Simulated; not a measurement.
CHAlFSi at 2 levels of theory: results, times and hardware

CHAlFSi (SMILES [F][Al][C]#[SiH]) has 5 atoms, and is taken here as neutral and with spin multiplicity 2. A run at the r²SCAN-D4/def2-SVP level (69 basis functions) needed 3.0 s, on 1 thread of an Intel Xeon Platinum 8375C (Ice Lake).

Neighbour distances: Al–F 1.68 Å, Si–C 1.72 Å, Al–C 1.98 Å, Si–H 1.46 Å. Single points, run with an electronic-structure code. Settings: unrestricted. Each run used 1 thread of an Intel Xeon Platinum 8375C (Ice Lake).

Method     Basis                    Energy (hartree)  Wall time  Notes
r²SCAN-D4  def2-SVP (69 functions)  −669.97338        3.0 s      no search from other starts
HF         STO-3G (29 functions)    −660.41844        0.48 s

No ratio is drawn from the two times, since the runs differ in settings. ⟨S²⟩ of the unrestricted determinant reaches 2.08, against 0.75 for a pure spin state.

The r²SCAN-D4/def2-SVP run was launched with:
    dft run input.yaml --threads 1 --pin off --max-ram 2610MiB --events-out events.jsonl --progress --plain --runs-dir runs

Each time is the wall time of a single run on a host shared with other jobs, which makes it rough. The program was a development build of December 2026, and later builds may differ in speed. Unless noted, its times include a search for a lower state from other starts. Results belong to these settings; their convergence is not shown here.
